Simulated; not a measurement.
# GeH3SCl2F at 2 levels of theory: results, times and hardware

GeH3SCl2F has 8 atoms, and is taken here as neutral and with spin multiplicity 1. A geometry optimisation at the BHLYP-D4/def2-SVP level (115 basis functions) took 18 s, on 4 threads of an Arm Neoverse V1.

Neighbour distances at the start: Ge–Cl 2.12 to 2.13 Å, Ge–F 1.70 Å, Ge–H 1.52 Å, S–H 1.34 to 1.37 Å. No bond of normal length joins GeHCl2F and H2S, which come within 2.12 Å. Geometry optimisation, run with an electronic-structure code. Settings: def2-SVP (115 functions). BHLYP-D4 took 18 s on 4 threads of an Arm Neoverse V1. Result: energy −3496.55354 hartree, dipole 2.71 D.

Neighbour distances at the start: Ge–Cl 2.15 to 2.17 Å, Ge–F 1.75 Å, Ge–H 1.55 Å, S–H 1.36 to 1.38 Å. No bond of normal length joins GeHCl2F and H2S, which come within 1.87 Å. Geometry optimisation, run with an electronic-structure code. Settings: def2-SVP (115 functions). PBE took 53 s on 4 threads of an Arm Neoverse V1. Result: energy −3495.63827 hartree, dipole 1.32 D.

The BHLYP-D4 run was launched with `dft run input.yaml --threads 4 --pin off --max-ram 5120MiB --backend cpu --events-out ev --progress --plain --runs-dir out`.

Each time is the wall time of a single run on a shared host, where other jobs can slow it. The times of the program are those of a development build of December 2026. Unless noted, its times include a search for a lower state from other starts. Results belong to these settings; their convergence is not shown here.
